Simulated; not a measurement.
# CH5AlBCaCl at 4 levels of theory: results, times and hardware

CH5AlBCaCl has 10 atoms, and is taken here as neutral and with spin multiplicity 1. A run at the CCSD(T)/def2-SVP level (113 basis functions) took 12 s, on 2 threads of an Arm Neoverse V1.

Neighbour distances include: Ca–Cl 2.80 Å, Ca–Al 3.21 Å, Al–Cl 2.22 Å, Ca–C 2.58 Å. Single points, computed with an electronic-structure code. Each one ran with 2 threads of an Arm Neoverse V1.

| Method | Basis | Energy (hartree) | Correlation energy (hartree) | HOMO–LUMO gap (eV) | Dipole (D) | Wall time | Notes |
| --- | --- | --- | --- | --- | --- | --- | --- |
| PBE0 | def2-TZVPD (244 functions) | −1445.76152 | – | 4.63 | 3.22 | 14 s | also forces |
| MP2 | def2-TZVPP (252 functions) | −1444.52271 | −0.76624 | – | – | 9.6 s | 17 frozen orbitals |
| CCSD(T) | def2-SVP (113 functions) | −1443.99829 | −0.63619 | – | – | 12 s | 17 frozen orbitals |

No ratio to PBE0/def2-TZVPD is drawn for MP2/def2-TZVPP or CCSD(T)/def2-SVP, since the runs differ in settings.

Another geometry was used too. Neighbour distances include: Ca–Cl 2.66 Å, Ca–Al 2.98 Å, Al–Cl 2.09 Å, Ca–C 2.45 Å. Single point, run with an electronic-structure code. Settings: def2-SVP (113 functions); no search from other starts. r²SCAN-D4 took 3.3 s on 2 threads of an Arm Neoverse V1. Result: energy −1445.73583 hartree.

The CCSD(T)/def2-SVP run was launched with `dft run input.yaml --threads 2 --pin off --max-ram 4350MiB --events-out events.jsonl --progress --plain --runs-dir runs`.

Times are wall-clock times, each measured once on a shared host, where other jobs can slow it. The program was a development build of December 2026, and later builds may differ in speed. Unless noted, its times include a search for a lower state from other starts. The results hold for the settings shown, and need not be converged.
